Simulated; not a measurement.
# The cost of calculations on C6H5N

C6H5N (SMILES C=C1CC=C1C#N) has 12 atoms, and is taken here as neutral and with spin multiplicity 1. A run at the r²SCAN-D4/def2-SVP level (123 basis functions) finished in 1.5 s, on 2 threads of an Intel Xeon Platinum 8488C (Sapphire Rapids). Every run below took under ten seconds.

Neighbour distances: C–N 1.15 Å, C–C 1.32 to 1.52 Å, C–H 1.07 to 1.09 Å. Single points, computed with an electronic-structure code. Each run used 2 threads of an Intel Xeon Platinum 8488C (Sapphire Rapids).

| Method | Basis | Energy (hartree) | Wall time | Notes |
| --- | --- | --- | --- | --- |
| r²SCAN-D4 | def2-SVP (123 functions) | −285.91806 | 1.5 s | no search from other starts |
| HF | STO-3G (40 functions) | −280.95324 | 0.18 s |  |

No ratio is drawn from the two times, since the runs differ in settings.

The r²SCAN-D4/def2-SVP run was launched with `dft run input.yaml --threads 2 --pin off --max-ram 4350MiB --events-out events.jsonl --progress --plain --runs-dir runs`.

Times are wall-clock times, each measured once on a host shared with other jobs, which makes it rough. The times of the program are those of a development build of December 2026. Unless noted, its times include a search for a lower state from other starts. The results hold for the settings shown, and need not be converged.
